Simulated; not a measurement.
# Timings for LiAl15N16: PBE, HSE06 and more

The system is a supercell of composition LiAl15N16 with a charge of −2 per cell. A run at the HSE06 level (32 atoms, 1×1×1 shifted k mesh) finished in 28 s, on one NVIDIA H100 GPU and 2 threads of an AMD EPYC 7R13 (Zen 3), building on an earlier run. Every run below took under a minute.

Cell: 32 atoms, edges of 6.260, 6.260 and 10.036 Å, angles of 90°, 90° and 120°, 10.65 Å³ per atom. Single points with forces, run with an electronic-structure code. Settings: a 1×1×1 shifted k mesh; no spin polarisation. Each one ran with one NVIDIA H100 GPU and 2 threads of an AMD EPYC 7R13 (Zen 3).

| Method | Basis | Gap (eV) | Largest force (eV/Å) | Wall time | Notes |
| --- | --- | --- | --- | --- | --- |
| PBE | PAW, 550 eV | 4.69 | 0.025 | 22 s |  |
| r²SCAN | PAW, 500 eV | 5.28 | 0.236 | 25 s |  |
| HSE06 | PAW, 420 eV | 6.08 | 0.213 | 28 s | started from an earlier run; also populations and analysis of states |

No ratio to PBE is drawn for r²SCAN or HSE06, since the runs differ in settings.

Times are wall-clock times, each measured once on a shared host, where other jobs can slow it. Other jobs may have used the GPU too. The times of the program are those of a development build of December 2026. Gaps lie between the cell's highest filled and lowest empty level on the k mesh. The 1×1×1 mesh is coarse, and a denser one would cost more. Results belong to these settings; their convergence is not shown here.
